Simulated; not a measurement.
# The cost of calculations on Au2Se

Au2Se has 3 atoms, and is taken here as neutral and with spin multiplicity 1. A run at the PBE0-D4/def2-TZVP level (128 basis functions) took 3.8 s, on 4 threads of an Intel Xeon at 2.5 GHz.

Neighbour distances: Au–Se 2.32 Å. Single points, computed with an electronic-structure code. Settings: def2-TZVP (128 functions); core potential. Hardware for each run: 4 threads of an Intel Xeon at 2.5 GHz.
- PBE-D4 (no search from other starts; started from an earlier run): 2.7 s; energy −2672.81198 hartree, HOMO–LUMO gap 1.29 eV
- r²SCAN-D4 (no search from other starts; started from an earlier run): 5.5 s; energy −2673.18467 hartree, HOMO–LUMO gap 1.64 eV
- PBE0-D4: 3.8 s; energy −2672.78696 hartree, HOMO–LUMO gap 3.09 eV

No ratio to PBE-D4 is drawn for r²SCAN-D4 or PBE0-D4, because of different settings or a start from an earlier run.

The PBE0-D4 run was launched with `dft run in.yaml --threads 4 --pin off --events-out ev --progress --plain --max-ram 3916MiB`.

Each time is the wall time of a single run on a shared host, where other jobs can slow it. The times of the program are those of a development build of December 2026. Unless noted, its times include a search for a lower state from other starts. The results hold for the settings shown, and need not be converged.
